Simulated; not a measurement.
C5H7BO3 at 2 levels of theory: results, times and hardware

C5H7BO3 (SMILES O=C1C=CCC1B(O)O) has 16 atoms, and is taken here as neutral and with spin multiplicity 3, which need not be its ground state. A run at the PBE0/def2-SVPD level (245 basis functions) finished in 54 s, on 4 threads of an Arm Neoverse V1. Every run below took under a minute.

Neighbour distances include: C–O 1.22 Å, B–O 1.35 to 1.36 Å, C–C 1.35 to 1.54 Å, B–C 1.60 Å. Single point, computed with an electronic-structure code. Settings: def2-SVPD (245 functions); unrestricted. PBE0 took 54 s on 4 threads of an Arm Neoverse V1. Result: energy −444.45485 hartree.

Another geometry was used too. Neighbour distances include: C–O 1.22 Å, B–O 1.34 to 1.35 Å, C–C 1.33 to 1.53 Å, B–C 1.62 Å. Single point, computed with an electronic-structure code. Settings: def2-SVP (161 functions); unrestricted; no search from other starts. r²SCAN-D4 took 6.3 s on 4 threads of an Arm Neoverse V1. Result: energy −444.68880 hartree.

The PBE0/def2-SVPD run was launched with:
    dft run input.yaml --threads 4 --pin off --max-ram 7830MiB --events-out events.jsonl --progress --plain --runs-dir runs

Times are wall-clock times, each measured once on a shared host, where other jobs can slow it. The program was a development build of December 2026, and later builds may differ in speed. Unless noted, its times include a search for a lower state from other starts. The results hold for the settings shown, and need not be converged.
